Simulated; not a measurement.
# The cost of calculations on C4H9BO

C4H9BO has 15 atoms, and is taken here as neutral and with spin multiplicity 1. A run at the CCSD(T)/def2-SVP level (129 basis functions) needed 58 s, on 2 threads of an Intel Xeon at 2.5 GHz (Skylake/Cascade Lake).

Neighbour distances include: C–O 1.22 Å, C–C 1.50 to 1.56 Å, B–C 1.58 to 1.92 Å, C–H 1.10 to 1.15 Å. Single points, computed with an electronic-structure code. Each one ran with 2 threads of an Intel Xeon at 2.5 GHz (Skylake/Cascade Lake).

| Method | Basis | Energy (hartree) | Correlation energy (hartree) | Wall time | Notes |
| --- | --- | --- | --- | --- | --- |
| MP2 | def2-TZVPP (312 functions) | −257.33782 | −1.02737 | 39 s | 6 frozen orbitals |
| CCSD(T) | def2-SVP (129 functions) | −256.95241 | −0.92883 | 58 s | 6 frozen orbitals |

No ratio is drawn from the two times, since the runs differ in settings.

The CCSD(T)/def2-SVP run was launched with `dft run input.yaml --threads 2 --pin off --max-ram 5220MiB --events-out events.jsonl --progress --plain --runs-dir runs`.

Times are wall-clock times, each measured once on a host shared with other jobs, which makes it rough. The times of the program are those of a development build of December 2026. Unless noted, its times include a search for a lower state from other starts. The results hold for the settings shown, and need not be converged.
